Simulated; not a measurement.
# Timings for C4H6Cl2O4Si: LDA, CCSD(T) and more

C4H6Cl2O4Si (SMILES CC(=O)O[Si](Cl)(Cl)OC(C)=O) has 17 atoms, and is taken here as neutral and with spin multiplicity 1. A run at the CCSD(T)/def2-TZVPP level (458 basis functions) took 67 s, on one NVIDIA H100 GPU and 4 threads of an AMD EPYC 7R13 (Zen 3). Every run below took under five minutes.

Neighbour distances include: Si–Cl 2.02 Å, Si–O 1.64 Å, C–O 1.20 to 1.36 Å, C–C 1.49 Å. Single points, computed with an electronic-structure code. Each run used one NVIDIA H100 GPU and 4 threads of an AMD EPYC 7R13 (Zen 3).

| Method | Basis | Energy (hartree) | Correlation energy (hartree) | HOMO–LUMO gap (eV) | Dipole (D) | Wall time | Notes |
| --- | --- | --- | --- | --- | --- | --- | --- |
| LDA | def2-TZVPP (458 functions) | −1659.62624 | – | 5.06 | – | 2.4 s |  |
| revPBE-D4 | def2-TZVPP (458 functions) | −1666.97744 | – | 5.18 | – | 2.4 s |  |
| B97M-V | def2-TZVPP (458 functions) | −1666.91441 | – | 6.05 | – | 3.9 s |  |
| r²SCAN-D4 | def2-TZVPP (458 functions) | −1666.99534 | – | 5.77 | 0.86 | 3.3 s | also forces |
| CAM-B3LYP-D4 | def2-TZVPP (458 functions) | −1667.18059 | – | 10.65 | – | 5.5 s |  |
| HSE06-D4 | def2-TZVPP (458 functions) | −1666.34727 | – | 7.17 | – | 5.5 s |  |
| PBE0-D4 | def2-TZVPP (458 functions) | −1666.39187 | – | 7.97 | – | 2.6 s |  |
| B2PLYP | def2-TZVPP (458 functions) | −1666.60009 | – | – | – | 6.0 s | 23 frozen orbitals |
| MP2 | def2-QZVPP (846 functions) | −1665.11044 | −2.21472 | – | – | 8.5 s | 23 frozen orbitals |
| RPA@PBE | def2-TZVPP (458 functions) | −1665.91652 | −3.21460 | – | – | 4.1 s | 23 frozen orbitals |
| CCSD(T) | def2-TZVPP (458 functions) | −1665.03495 | −2.19474 | – | – | 67 s | 23 frozen orbitals |

No ratio to LDA/def2-TZVPP is drawn for the higher levels, because of different settings or a GPU on a shared host.

The CCSD(T)/def2-TZVPP run was launched with `dft run in.yaml --threads 4 --pin off --events-out ev --progress --plain --max-ram 46080MiB --backend cuda --devices 0, --max-vram 37GiB`.

Each time is the wall time of a single run on a shared host, where other jobs can slow it. Other jobs may have used the GPU too. The program was a development build of December 2026, and later builds may differ in speed. Unless noted, its times include a search for a lower state from other starts. The results hold for the settings shown, and need not be converged.
